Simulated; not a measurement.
# CHBI: results and run times by method

CHBI (SMILES B=[C]I) has 4 atoms, and is taken here as neutral and with spin multiplicity 2. A run at the CCSD(T)/def2-TZVP level (118 basis functions) took 24 s, on 1 thread of an Arm Neoverse V2. Every run below took under a minute.

Neighbour distances: C–I 1.97 Å, B–C 1.36 Å, B–H 1.19 Å. Single points, computed with an electronic-structure code. Settings: unrestricted; core potential. Hardware for each run: 1 thread of an Arm Neoverse V2.
- PBE0 (def2-TZVPD, 142 functions; also forces): 6.0 s; energy −361.08223 hartree, dipole 0.49 D
- CCSD(T) (def2-TZVP, 118 functions; 6 frozen orbitals): 24 s; energy −360.42484 hartree, correlation energy −0.72772 hartree

No ratio is drawn from the two times, since the runs differ in settings.

Another geometry was used too. Neighbour distances: C–I 2.02 Å, B–C 1.35 Å, B–H 1.14 Å. Single point, computed with an electronic-structure code. Settings: def2-SVP (59 functions); unrestricted; no search from other starts; core potential. r²SCAN-D4 took 19 s on 1 thread of an Arm Neoverse V2. Result: energy −361.14512 hartree.

The CCSD(T)/def2-TZVP run was launched with `dft run input.yaml --threads 1 --pin off --max-ram 2610MiB --events-out events.jsonl --progress --plain --runs-dir runs`.

Times are wall-clock times, each measured once on a shared host, where other jobs can slow it. The program was a development build of December 2026, and later builds may differ in speed. Unless noted, its times include a search for a lower state from other starts. The results hold for the settings shown, and need not be converged.
